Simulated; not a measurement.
What PBE and HSE06 cost for Cd27Te26Se

The system is a supercell of composition Cd27Te26Se. A run at the HSE06 level (54 atoms, 1×1×1 shifted k mesh) took 63 s, on one NVIDIA H100 GPU and 2 threads of an AMD EPYC 7R13 (Zen 3), building on an earlier run. Every run below took under five minutes.

Cell: 54 atoms, edges of 13.908 Å, angles of 60°, 35.23 Å³ per atom. Single points with forces, run with an electronic-structure code. Settings: no spin polarisation. Hardware for each run: one NVIDIA H100 GPU and 2 threads of an AMD EPYC 7R13 (Zen 3).

Method  Basis                         k mesh         Gap (eV)  Largest force (eV/Å)  Wall time  Notes
PBE     PAW (an earlier set), 420 eV  2×2×2 shifted  1.25      0.056                 30 s       started from an earlier run; also populations and analysis of states
r²SCAN  PAW (an earlier set), 500 eV  2×2×2 shifted  1.65      0.057                 14 s
HSE06   PAW (an earlier set), 420 eV  1×1×1 shifted  –         0.016                 63 s       started from an earlier run; also populations and analysis of states

No ratio to PBE is drawn for r²SCAN or HSE06, since the runs differ in settings. At one k point in this cell, the results of HSE06 may be off.

Times are wall-clock times, each measured once on a shared host, where other jobs can slow it. Other jobs may have used the GPU too. The times of the program are those of a development build of December 2026. Gaps lie between the cell's highest filled and lowest empty level on the k mesh. The results hold for the settings shown, and need not be converged.
